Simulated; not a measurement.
What PBE and r²SCAN cost for OsSe2

The system is a crystal of composition OsSe2. A relaxation of cell and atoms at the r²SCAN level (12 atoms, 6×6×6 k mesh) took 1.9 min, on 1 thread of an Intel Xeon 6975P-C (Granite Rapids). Every run below took under five minutes.

Starting cell: 12 atoms, space group Pa-3, edges of 5.979 Å, angles of 90°, 17.82 Å³ per atom. Relaxations of cell and atoms, computed with an electronic-structure code. Settings: a 6×6×6 k mesh; no spin polarisation.

Method  Basis        Relaxed volume (Å³/atom)  Gap (eV)  Wall time  Hardware
PBE     PAW, 420 eV  18.09                     none      4.0 min    1 thread, Intel Xeon at 2.5 GHz (Skylake/Cascade Lake)
r²SCAN  PAW, 500 eV  17.78                     none      1.9 min    1 thread, Intel Xeon 6975P-C (Granite Rapids)

No ratio is drawn from the two times, since the runs differ in hardware and settings.

The r²SCAN run was launched with:
    dft run input.yaml --threads 1 --pin off --max-ram 2560MiB --backend cpu --events-out ev --progress --plain --runs-dir out

Each time is the wall time of a single run on a shared host, where other jobs can slow it. The program was a development build of December 2026, and later builds may differ in speed. Results belong to these settings; their convergence is not shown here.
